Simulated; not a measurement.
# Hf7Cl: results and run times by method

The system is a crystal of composition Hf7Cl. A run at the r²SCAN level (8 atoms, 12×12×2 k mesh) took 31 s, on 1 thread of an AMD EPYC 9R45 (Zen 5). Every run below took under a minute.

Cell: 8 atoms, space group P-3m1, edges of 3.214, 3.214 and 19.543 Å, angles of 90°, 90° and 120°, 21.86 Å³ per atom. Single points with forces and stress, run with an electronic-structure code. Settings: no spin polarisation. Each run used 1 thread of an AMD EPYC 9R45 (Zen 5).

| Method | Basis | k mesh | Gap (eV) | Pressure (GPa) | Largest force (eV/Å) | Wall time |
| --- | --- | --- | --- | --- | --- | --- |
| PBE | PAW, 420 eV | 6×6×1 | none | 0.2 | 0.088 | 3.4 s |
| r²SCAN | PAW, 500 eV | 12×12×2 | none | −1.1 | 0.091 | 31 s |

No ratio is drawn from the two times, since the runs differ in settings.

The r²SCAN run was launched with `dft run input.yaml --threads 1 --pin off --max-ram 2560MiB --backend cpu --events-out ev --progress --plain --runs-dir out`.

Times are wall-clock times, each measured once on a shared host, where other jobs can slow it. The times of the program are those of a development build of December 2026. The results hold for the settings shown, and need not be converged.
